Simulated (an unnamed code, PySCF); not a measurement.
# What PBE0 cost for C4H5Cl

C4H5Cl has 10 atoms, and is taken here with a charge of +1 and with spin multiplicity 2. A run at the PBE0/def2-TZVPD level (239 basis functions) finished in 9.6 s in the unnamed code, on 2 threads of an Intel Xeon at 2.7 GHz.

Neighbour distances: C–Cl 1.76 Å, C–C 1.35 to 1.46 Å, C–H 1.10 Å. Single point, run with the unnamed code. Settings: def2-TZVPD (239 functions); unrestricted. PBE0 took 9.6 s on 2 threads of an Intel Xeon at 2.7 GHz. Result: energy −614.98738 hartree.

Another geometry was used too. Neighbour distances: C–Cl 1.74 Å, C–C 1.34 to 1.46 Å, C–H 1.09 to 1.10 Å. Single point, computed with PySCF 2.14.0 (with in-house routines). Settings: ma-def2-TZVP (211 functions); unrestricted; density fitting; ωB97X-D3(BJ) on 1 thread of an Arm Neoverse V1. Result: energy −615.40898 hartree.

The PBE0/def2-TZVPD run was launched with `dft run input.yaml --threads 2 --pin off --max-ram 4350MiB --events-out events.jsonl --progress --plain --runs-dir runs`.

Each time is the wall time of a single run on a shared host, where other jobs can slow it. The unnamed code was a development build of December 2026, and later builds may differ in speed. Unless noted, its times include a search for a lower state from other starts. The results hold for the settings shown, and need not be converged.
